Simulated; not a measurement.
# How long does PBE0 take for GeH3OF?

GeH3OF has 6 atoms, and is taken here with a charge of −1 and with spin multiplicity 2. A run at the PBE0/def2-TZVPD level (161 basis functions) finished in 8.4 s, on 2 threads of an Intel Xeon at 2.5 GHz (Skylake/Cascade Lake). Every run below took under ten seconds.

Neighbour distances: Ge–F 1.74 Å, Ge–O 1.76 Å, Ge–H 1.53 Å, O–H 0.96 Å. Single point with forces, run with an electronic-structure code. Settings: def2-SVP (75 functions); unrestricted; density fitting. CAM-B3LYP-D4 took 3.2 s on 2 threads of an AMD EPYC 7R13 (Zen 3). Result: energy −2253.49689 hartree.

Another geometry was used too. Neighbour distances: Ge–F 1.76 Å, Ge–O 1.78 Å, Ge–H 1.52 to 1.53 Å, O–H 0.96 Å. Single point, computed with an electronic-structure code. Settings: def2-TZVPD (161 functions); unrestricted; no search from other starts. PBE0 took 8.4 s on 2 threads of an Intel Xeon at 2.5 GHz (Skylake/Cascade Lake). Result: energy −2253.53748 hartree.

The PBE0/def2-TZVPD run was launched with `dft run input.yaml --threads 2 --pin off --max-ram 4350MiB --events-out events.jsonl --progress --plain --runs-dir runs`.

Times are wall-clock times, each measured once on a shared host, where other jobs can slow it. The times of the program are those of a development build of December 2026. Unless noted, its times include a search for a lower state from other starts. Results belong to these settings; their convergence is not shown here.
